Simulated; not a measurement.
# GeI2Cl2 at 2 levels of theory: results, times and hardware

GeI2Cl2 has 5 atoms, and is taken here with a charge of +1 and with spin multiplicity 2. A run at the B3LYP/def2-TZVP level (222 basis functions) finished in 89 s, on 4 threads of an Arm Neoverse V1. Every run below took under five minutes.

Neighbour distances: Ge–I 2.49 Å, Ge–Cl 2.13 Å. Single points with forces, computed with an electronic-structure code. Settings: unrestricted; core potential. Each one ran with 4 threads of an Arm Neoverse V1.

| Method | Basis | Energy (hartree) | Wall time |
| --- | --- | --- | --- |
| BLYP | def2-SVP (120 functions) | −3592.00872 | 26 s |
| B3LYP | def2-TZVP (222 functions) | −3592.91979 | 89 s |

No cost ratio is given, since the runs differ in settings.

The B3LYP/def2-TZVP run was launched with `dft run in.yaml --threads 4 --pin off --events-out ev --progress --plain --max-ram 11315MiB`.

Each time is the wall time of a single run on a shared host, where other jobs can slow it. The times of the program are those of a development build of December 2026. Unless noted, its times include a search for a lower state from other starts. The results hold for the settings shown, and need not be converged.
